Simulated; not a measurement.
# What HF and r²SCAN cost for GaAlSiH4

GaAlSiH4 has 7 atoms, and is taken here as neutral and with spin multiplicity 1. A run at the r²SCAN-D4/def2-SVP level (88 basis functions) finished in 4.8 s, on 1 thread of an Arm Neoverse N1. Every run below took under ten seconds.

Neighbour distances include: Ga–Si 2.72 Å, Ga–Al 2.99 Å, Al–Si 2.42 Å, Si–H 1.51 Å. No bond of normal length joins GaAlSiH3 and H, which come within 1.93 Å. Single points, computed with an electronic-structure code. Hardware for each run: 1 thread of an Arm Neoverse N1.
- r²SCAN-D4 (def2-SVP, 88 functions; no search from other starts): 4.8 s; energy −2458.60503 hartree, HOMO–LUMO gap 1.24 eV
- HF (STO-3G, 40 functions): 2.0 s; energy −2427.57655 hartree

No ratio is drawn from the two times, since the runs differ in settings.

The r²SCAN-D4/def2-SVP run was launched with `dft run input.yaml --threads 1 --pin off --max-ram 2610MiB --events-out events.jsonl --progress --plain --runs-dir runs`.

Times are wall-clock times, each measured once on a shared host, where other jobs can slow it. The program was a development build of December 2026, and later builds may differ in speed. Unless noted, its times include a search for a lower state from other starts. Results belong to these settings; their convergence is not shown here.
